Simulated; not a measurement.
How long does r²SCAN take for CH5AlFSi?

CH5AlFSi has 9 atoms, and is taken here with a charge of +1 and with spin multiplicity 1. A run at the r²SCAN-D4/def2-SVP level (89 basis functions) finished in 1.2 s, on 1 thread of an Intel Xeon 6975P-C (Granite Rapids). Every run below took under ten seconds.

Neighbour distances: Al–Si 2.43 Å, Al–F 1.64 Å, Si–C 1.91 Å, C–H 1.09 Å. No bond of normal length joins CH3AlFSi, H and H, which come within 0.87 Å. Single points, run with an electronic-structure code. Each run used 1 thread of an Intel Xeon 6975P-C (Granite Rapids).

Method     Basis                    Energy (hartree)  HOMO–LUMO gap (eV)  Wall time  Notes
r²SCAN-D4  def2-SVP (89 functions)  −672.17036        1.58                1.2 s      no search from other starts
HF         STO-3G (33 functions)    −662.75812        –                   0.14 s

No cost ratio is given, since the runs differ in settings.

The r²SCAN-D4/def2-SVP run was launched with:
    dft run input.yaml --threads 1 --pin off --max-ram 2610MiB --events-out events.jsonl --progress --plain --runs-dir runs

Each time is the wall time of a single run on a shared host, where other jobs can slow it. The times of the program are those of a development build of December 2026. Unless noted, its times include a search for a lower state from other starts. The results hold for the settings shown, and need not be converged.
